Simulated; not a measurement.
# Timings for Sn15GeC16: PBEsol and HSE06

The system is a periodic cell of composition Sn15GeC16. A run at the HSE06 level (64 atoms, 1×1×1 k mesh) finished in 22 s, on one NVIDIA GB300 GPU and 8 threads of an Arm Neoverse V2. Every run below took under a minute.

Cell: 64 atoms, space group Cmm2, edges of 10.010 Å, angles of 90°, 15.67 Å³ per atom. Single point with forces, populations and analysis of states, computed with an electronic-structure code. Settings: plane waves to 420 eV with PAW; a 1×1×1 k mesh; no spin polarisation. HSE06 took 22 s on one NVIDIA GB300 GPU and 8 threads of an Arm Neoverse V2. Result: gap 1.77 eV, largest force 0.115 eV/Å.

Starting cell: 64 atoms, edges of 10.012 Å, angles of 90°, 15.68 Å³ per atom. Relaxation of the atoms and part of the cell, computed with an electronic-structure code. Further output: populations. Settings: plane waves to 420 eV with PAW; a 1×1×1 shifted k mesh; no spin polarisation; symmetry off. PBEsol took 8.0 s on one NVIDIA GB300 GPU and 8 threads of an Arm Neoverse V2. Result: relaxed volume 15.67 Å³/atom, gap 2.05 eV.

The HSE06 run was launched with `dft run in.yaml --threads 8 --pin off --max-ram 118750MiB --runs-dir r --events-out ev --progress --plain --backend cuda --devices 0,`.

Times are wall-clock times, each measured once on a host shared with other jobs, which makes it rough. Other jobs may have used the GPU too. The program was a development build of December 2026, and later builds may differ in speed. Gaps are read on the k mesh, which can miss the band edges. The results hold for the settings shown, and need not be converged.
